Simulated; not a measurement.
# C2H6F12FeP4 at 7 levels of theory: results, times and hardware

C2H6F12FeP4 has 25 atoms, and is taken here as neutral and with spin multiplicity 1. A run at the RPA@PBE/def2-SVP level (329 basis functions) took 8.0 s, on one NVIDIA H100 GPU and 2 threads of an AMD EPYC 7R13 (Zen 3), building on an earlier run.

Neighbour distances: Fe–P 2.08 Å, Fe–C 2.13 Å, P–F 1.60 to 1.61 Å, C–H 1.10 to 1.11 Å. Single points, computed with an electronic-structure code. Settings: no search from other starts. Hardware for each run: one NVIDIA H100 GPU and 2 threads of an AMD EPYC 7R13 (Zen 3).

| Method | Basis | Energy (hartree) | Correlation energy (hartree) | HOMO–LUMO gap (eV) | Wall time | Notes |
| --- | --- | --- | --- | --- | --- | --- |
| PBE-D4 | def2-SVP (329 functions) | −3903.90064 | – | 3.65 | 4.9 s | started from an earlier run |
| r²SCAN-D4 | def2-TZVP (663 functions) | −3907.63312 | – | 4.20 | 8.5 s | density fitting; started from an earlier run |
| HF | STO-3G (130 functions) | −3850.78537 | – | 12.53 | 3.4 s |  |
| PBE0-D4 | def2-SVP (329 functions) | −3903.93864 | – | 6.56 | 6.0 s | started from an earlier run |
| B2PLYP | def2-TZVP (663 functions) | −3906.86708 | – | – | 13 s | 39 frozen orbitals; density fitting; started from an earlier run |
| MP2 | def2-SVP (329 functions) | −3899.94682 | −3.63633 | – | 6.5 s | 39 frozen orbitals; started from an earlier run |
| RPA@PBE | def2-SVP (329 functions) | −3901.31311 | −5.32840 | – | 8.0 s | 39 frozen orbitals; started from an earlier run |

No ratio to PBE-D4/def2-SVP is drawn for the higher levels, because of different settings or a start from an earlier run.

The RPA@PBE/def2-SVP run was launched with `dft run in.yaml --threads 2 --pin off --events-out ev --progress --plain --max-ram 22528MiB --backend cuda --devices 0, --max-vram 18GiB`.

Times are wall-clock times, each measured once on a host shared with other jobs, which makes it rough. Other jobs may have used the GPU too. The program was a development build of December 2026, and later builds may differ in speed. The results hold for the settings shown, and need not be converged.
